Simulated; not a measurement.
# Timings for CH8N2SSi: PBE, CCSD(T) and more

CH8N2SSi (SMILES C[Si](N)(N)S) has 13 atoms, and is taken here as neutral and with spin multiplicity 1. A run at the CCSD(T)/def2-TZVPP level (289 basis functions) took 3.3 min, on 4 threads of an Arm Neoverse V2. Every run below took under five minutes.

Neighbour distances include: Si–S 2.16 Å, Si–N 1.71 Å, Si–C 1.87 Å, S–H 1.34 Å. Single points, computed with an electronic-structure code. Each one ran with 4 threads of an Arm Neoverse V2.

| Method | Basis | Energy (hartree) | Correlation energy (hartree) | HOMO–LUMO gap (eV) | Dipole (D) | Wall time | Notes |
| --- | --- | --- | --- | --- | --- | --- | --- |
| PBE-D4 | def2-TZVPP (289 functions) | −839.81161 | – | 5.33 | 1.76 | 3.1 s | also forces |
| r²SCAN-D4 | def2-TZVPP (289 functions) | −840.18411 | – | 6.12 | 1.82 | 4.8 s | also forces |
| B3LYP-D4 | def2-TZVPP (289 functions) | −840.38139 | – | 6.88 | 1.75 | 5.0 s | also forces |
| PBE0-D4 | def2-TZVPP (289 functions) | −839.89018 | – | 7.45 | – | 3.2 s |  |
| ωB97X-V | def2-TZVPP (289 functions) | −840.16784 | – | 11.72 | – | 8.0 s |  |
| B2PLYP | def2-TZVPP (289 functions) | −839.94506 | – | – | – | 5.5 s | 13 frozen orbitals |
| MP2 | def2-QZVPP (551 functions) | −839.10662 | −0.97810 | – | – | 23 s | 13 frozen orbitals |
| CCSD(T) | def2-TZVPP (289 functions) | −839.10084 | −1.00062 | – | – | 3.3 min | 13 frozen orbitals |

On like hardware and at like settings, r²SCAN-D4/def2-TZVPP took about 1.6 times as long as PBE-D4/def2-TZVPP, and B3LYP-D4/def2-TZVPP about 1.6 times. No ratio to PBE-D4/def2-TZVPP is drawn for the other higher levels, since the runs differ in settings.

The CCSD(T)/def2-TZVPP run was launched with `dft run in.yaml --threads 4 --pin off --events-out ev --progress --plain --max-ram 10444MiB`.

Each time is the wall time of a single run on a host shared with other jobs, which makes it rough. The program was a development build of December 2026, and later builds may differ in speed. Unless noted, its times include a search for a lower state from other starts. The results hold for the settings shown, and need not be converged.
